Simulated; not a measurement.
# B2SiNH3: results and run times by method

B2SiNH3 has 7 atoms, and is taken here as neutral and with spin multiplicity 1. A run at the r²SCAN-D4/def2-SVP level (75 basis functions) finished in 1.9 s, on 1 thread of an Arm Neoverse V1. Every run below took under ten seconds.

Neighbour distances: B–Si 1.89 Å, B–N 1.27 to 1.37 Å, Si–H 1.49 Å, B–H 1.18 Å. Single points, computed with an electronic-structure code. Each run used 1 thread of an Arm Neoverse V1.
- r²SCAN-D4 (def2-SVP, 75 functions; no search from other starts): 1.9 s; energy −395.43017 hartree
- HF (STO-3G, 27 functions): 0.18 s; energy −389.78972 hartree

No cost ratio is given, since the runs differ in settings.

The r²SCAN-D4/def2-SVP run was launched with `dft run input.yaml --threads 1 --pin off --max-ram 2610MiB --events-out events.jsonl --progress --plain --runs-dir runs`.

Times are wall-clock times, each measured once on a host shared with other jobs, which makes it rough. The times of the program are those of a development build of December 2026. Unless noted, its times include a search for a lower state from other starts. Results belong to these settings; their convergence is not shown here.
